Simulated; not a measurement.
# Cu2In2Se4: results and run times by method

Cu2In2Se4 has 8 atoms, and is taken here as neutral and with spin multiplicity 3, which need not be its ground state. A run at the PBE0-D4/def2-SVP level (242 basis functions) finished in 17 s, on 4 threads of an AMD EPYC 9R45 (Zen 5). Every run below took under a minute.

Neighbour distances include: In–Se 2.92 to 3.12 Å, Cu–In 2.99 to 3.03 Å, Se–Se 2.41 Å, Cu–Se 2.30 to 2.32 Å. Single points, run with an electronic-structure code. Settings: def2-SVP (242 functions); unrestricted; no search from other starts; core potential. Each run used 4 threads of an AMD EPYC 9R45 (Zen 5).
- PBE-D4 (started from an earlier run): 5.5 s; energy −13264.29485 hartree
- r²SCAN-D4 (started from an earlier run): 12 s; energy −13266.29010 hartree
- PBE0-D4: 17 s; energy −13264.56437 hartree

No ratio to PBE-D4 is drawn for r²SCAN-D4 or PBE0-D4, because of different settings or a start from an earlier run.

The PBE0-D4 run was launched with `dft run in.yaml --threads 4 --pin off --events-out ev --progress --plain --max-ram 6963MiB`.

Times are wall-clock times, each measured once on a host shared with other jobs, which makes it rough. The program was a development build of December 2026, and later builds may differ in speed. Results belong to these settings; their convergence is not shown here.
